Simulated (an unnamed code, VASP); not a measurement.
What B3LYP cost for TiAs

The system is a crystal of composition TiAs. A relaxation of cell and atoms at the B3LYP level (2 atoms, 4×4×4 k mesh) needed 20 s in the unnamed code, on one NVIDIA H100 GPU and 2 threads of an AMD EPYC 7R13 (Zen 3).

Starting cell: 2 atoms, space group F-43m, edges of 4.075 Å, angles of 60°, 23.93 Å³ per atom. Relaxations of cell and atoms, computed with the unnamed code. Settings: no spin polarisation.

Method   Basis        k mesh  Relaxed volume (Å³/atom)  Gap (eV)  Wall time  Hardware
r²SCAN   PAW, 500 eV  8×8×8   23.61                     none      15 s       2 threads, Arm Neoverse V1
HF       PAW, 420 eV  4×4×4   24.67                     none      26 s       1 × NVIDIA H100 + 2 threads, AMD EPYC 7R13 (Zen 3)
B3LYP    PAW, 420 eV  4×4×4   24.26                     none      20 s       1 × NVIDIA H100 + 2 threads, AMD EPYC 7R13 (Zen 3)
HSE06    PAW, 420 eV  4×4×4   23.45                     none      20 s       1 × NVIDIA H100 + 2 threads, AMD EPYC 7R13 (Zen 3)
PBEsol0  PAW, 420 eV  4×4×4   22.80                     none      28 s       1 × NVIDIA H100 + 2 threads, AMD EPYC 7R13 (Zen 3)

No ratio to r²SCAN is drawn for B3LYP, HSE06 or PBEsol0, since the runs differ in hardware and settings.

The cell is the same as at the start above. Single points, run with VASP 6.6.1. Settings: no spin polarisation.

Method  Basis                    k mesh  Gap (eV)  Pressure (GPa)  Hardware
PBE     PAW (As, Ti_sv), 500 eV  5×5×5   none      0.1             1 MPI rank, Intel Xeon (Emerald Rapids)
r²SCAN  PAW (As, Ti_sv), 550 eV  8×8×8   none      −0.9            1 MPI rank, Intel Xeon
HF      PAW (As, Ti_sv), 400 eV  4×4×4   none      0.4             1 MPI rank, Intel Xeon
PBE0    PAW (As, Ti_sv), 400 eV  4×4×4   none      −2.4            1 MPI rank, Intel Xeon

Each step of the PBE0 run was launched with:
    mpirun -np 1 vasp_std > vasp.out

Times are wall-clock times, each measured once on a host shared with other jobs, which makes it rough. Other jobs may have used the GPU too. The times of the unnamed code are those of a development build of December 2026. The 4×4×4 mesh is coarse, and a denser one would cost more. The results hold for the settings shown, and need not be converged.
